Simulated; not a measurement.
# The cost of calculations on B9

B9 has 9 atoms, and is taken here with a charge of −1 and with spin multiplicity 1. A run at the CCSD(T)/def2-SVPD level (180 basis functions) needed 12 s, on 4 threads of an AMD EPYC 9R45 (Zen 5), building on an earlier run. Every run below took under a minute.

Neighbour distances: B–B 1.55 to 2.04 Å. Single points, computed with an electronic-structure code. Settings: no search from other starts; started from an earlier run. Each run used 4 threads of an AMD EPYC 9R45 (Zen 5).

| Method | Basis | Energy (hartree) | Correlation energy (hartree) | HOMO–LUMO gap (eV) | Wall time | Notes |
| --- | --- | --- | --- | --- | --- | --- |
| PBE-D4 | def2-TZVPD (333 functions) | −223.18267 | – | 1.62 | 2.1 s | also forces |
| r²SCAN-D4 | def2-TZVPD (333 functions) | −223.36997 | – | 1.77 | 2.5 s |  |
| HF | def2-TZVPD (333 functions) | −221.84970 | – | 7.16 | 1.8 s |  |
| CAM-B3LYP-D4 | def2-TZVPD (333 functions) | −223.29334 | – | 5.51 | 3.4 s |  |
| PBE0-D4 | def2-TZVPD (333 functions) | −223.20781 | – | 3.27 | 2.5 s |  |
| PBE-QIDH | def2-TZVPD (333 functions) | −223.14645 | – | – | 5.5 s | 9 frozen orbitals |
| MP2 | def2-TZVPD (333 functions) | −222.82075 | −0.97105 | – | 4.7 s | 9 frozen orbitals |
| CCSD(T) | def2-SVPD (180 functions) | −222.53560 | −0.90509 | – | 12 s | 9 frozen orbitals |

No ratio to PBE-D4/def2-TZVPD is drawn for the higher levels, since the runs differ in settings.

The CCSD(T)/def2-SVPD run was launched with `dft run in.yaml --threads 4 --pin off --events-out ev --progress --plain --max-ram 4787MiB`.

Each time is the wall time of a single run on a shared host, where other jobs can slow it. The program was a development build of December 2026, and later builds may differ in speed. Results belong to these settings; their convergence is not shown here.
